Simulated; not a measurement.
BiN at 3 levels of theory: results, times and hardware

The system is a crystal of composition BiN. A run at the HSE06 level (4 atoms, 6×6×4 k mesh) needed 45 s, on 2 threads of an Arm Neoverse V2. Every run below took under five minutes.

Cell: 4 atoms, space group P6_3mc, edges of 4.143, 4.143 and 5.641 Å, angles of 90°, 90° and 120°, 20.96 Å³ per atom. Single points with forces, stress, populations and fields on a grid, run with an electronic-structure code. Settings: no spin polarisation. Each run used 2 threads of an Arm Neoverse V2.

Method  Basis        k mesh   Gap (eV)  Pressure (GPa)  Largest force (eV/Å)  Wall time  Notes
PBE     PAW, 420 eV  10×10×6  1.11      0.0             0.001                 40 s       also bands on a path, DOS and Bader charges
r²SCAN  PAW, 500 eV  10×10×6  1.25      −2.2            0.117                 15 s
HSE06   PAW, 420 eV  6×6×4    1.45      −3.3            0.197                 45 s

No ratio to PBE is drawn for r²SCAN or HSE06, since the runs differ in settings.

Starting cell: 4 atoms, space group P6_3mc, edges of 4.122, 4.122 and 5.550 Å, angles of 90°, 90° and 120°, 20.42 Å³ per atom. Relaxation of cell and atoms, computed with an electronic-structure code. Settings: plane waves to 500 eV with PAW; a 12×12×6 k mesh; no spin polarisation. r²SCAN took 1.9 min on 1 thread of an Intel Xeon at 2.7 GHz. Result: relaxed volume 20.42 Å³/atom, gap 1.24 eV.

The HSE06 run was launched with:
    dft run input.yaml --threads 2 --pin off --max-ram 2662MiB --backend cpu --events-out ev --progress --plain --runs-dir out

Times are wall-clock times, each measured once on a host shared with other jobs, which makes it rough. The times of the program are those of a development build of December 2026. Gaps are read on the k mesh, which can miss the band edges. Results belong to these settings; their convergence is not shown here.
